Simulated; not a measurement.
# Timings for RbSnI3: PBE, HSE06 and more

The system is a crystal of composition RbSnI3. A run at the HSE06 level (5 atoms, 2×2×2 k mesh) took 18 s, on 4 threads of an Arm Neoverse V1. Every run below took under a minute.

Cell: 5 atoms, space group Pm-3m, edges of 6.224 Å, angles of 90°, 48.22 Å³ per atom. Single points with forces and stress, computed with an electronic-structure code. Settings: no spin polarisation.

| Method | Basis | k mesh | Gap (eV) | Pressure (GPa) | Wall time | Hardware | Notes |
| --- | --- | --- | --- | --- | --- | --- | --- |
| PBE | PAW, 420 eV | 4×4×4 | 0.35 | 0.5 | 3.2 s | 4 threads, Arm Neoverse V1 | also fields on a grid |
| r²SCAN | PAW, 500 eV | 4×4×4 | 0.47 | 0.0 | 6.4 s | 2 threads, Arm Neoverse V2 |  |
| HSE06 | PAW, 420 eV | 2×2×2 | 0.81 | 1.4 | 18 s | 4 threads, Arm Neoverse V1 |  |

No ratio to PBE is drawn for r²SCAN or HSE06, since the runs differ in hardware or settings.

The HSE06 run was launched with `dft run input.yaml --threads 4 --pin off --max-ram 4608MiB --backend cpu --events-out ev --progress --plain --runs-dir out`.

Each time is the wall time of a single run on a host shared with other jobs, which makes it rough. The times of the program are those of a development build of December 2026. Gaps are read on the k mesh, which can miss the band edges. Results belong to these settings; their convergence is not shown here.
